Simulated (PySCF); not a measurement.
# Timings for C4H3NO2: HF and PBE0

C4H3NO2 has 10 atoms, and is taken here as neutral and with spin multiplicity 1. A run at the PBE0/pcSseg-1 level (134 basis functions) needed 9.9 s in PySCF, on 1 thread of an Arm Neoverse N1. Every run below took under a minute.

Neighbour distances include: C–O 1.26 Å, C–N 1.16 Å, C–C 1.42 Å, O–H 1.21 Å. The geometry need not be a minimum. Single points, run with PySCF 2.14.0 (with in-house routines). Settings: pcSseg-1 (134 functions); density fitting; continuum solvent, water. Each run used 1 thread of an Arm Neoverse N1.

| Method | Energy (hartree) | HOMO–LUMO gap (eV) | Dipole (D) | Wall time |
| --- | --- | --- | --- | --- |
| HF | −357.31498 | 12.02 | 2.08 | 2.9 s |
| PBE0 | −358.96944 | 5.52 | 2.45 | 9.9 s |

No cost ratio is given, since the runs differ in settings.

Each time is the wall time of a single run on a shared host, where other jobs can slow it. Results belong to these settings; their convergence is not shown here.
